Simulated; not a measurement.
# Si47C47Cl: results and run times by method

The system is a supercell of composition Si47C47Cl. A run at the HSE06 level (95 atoms, 1×1×1 shifted k mesh) finished in 47 s, on one NVIDIA H100 GPU and 4 threads of an AMD EPYC 7R13 (Zen 3), building on an earlier run. Every run below took under a minute.

Cell: 95 atoms, edges of 10.718, 10.718 and 10.129 Å, angles of 90°, 90° and 120°, 10.61 Å³ per atom. Single points with forces, run with an electronic-structure code. Settings: spin-polarised; total moment held. Each run used one NVIDIA H100 GPU and 4 threads of an AMD EPYC 7R13 (Zen 3).

| Method | Basis | k mesh | Gap (eV) | Largest force (eV/Å) | Net moment (μB) | Wall time | Notes |
| --- | --- | --- | --- | --- | --- | --- | --- |
| PBE | PAW (an earlier set), 420 eV | 2×2×2 shifted | 0.07 | 0.073 | 1.00 | 17 s | started from an earlier run; also populations, field gradients and analysis of states |
| r²SCAN | PAW (an earlier set), 500 eV | 1×1×1 shifted | 0.32 | 0.258 | 1.00 | 3.3 s |  |
| HSE06 | PAW (an earlier set), 420 eV | 1×1×1 shifted | – | 0.339 | – | 47 s | started from an earlier run; also populations, field gradients and analysis of states |

No ratio to PBE is drawn for r²SCAN or HSE06, since the runs differ in settings. At one k point in this cell, the results of HSE06 may be off.

Each time is the wall time of a single run on a host shared with other jobs, which makes it rough. Other jobs may have used the GPU too. The times of the program are those of a development build of December 2026. With spin, its times can include a search for a lower state. Gaps lie between the cell's highest filled and lowest empty level on the k mesh. The results hold for the settings shown, and need not be converged.
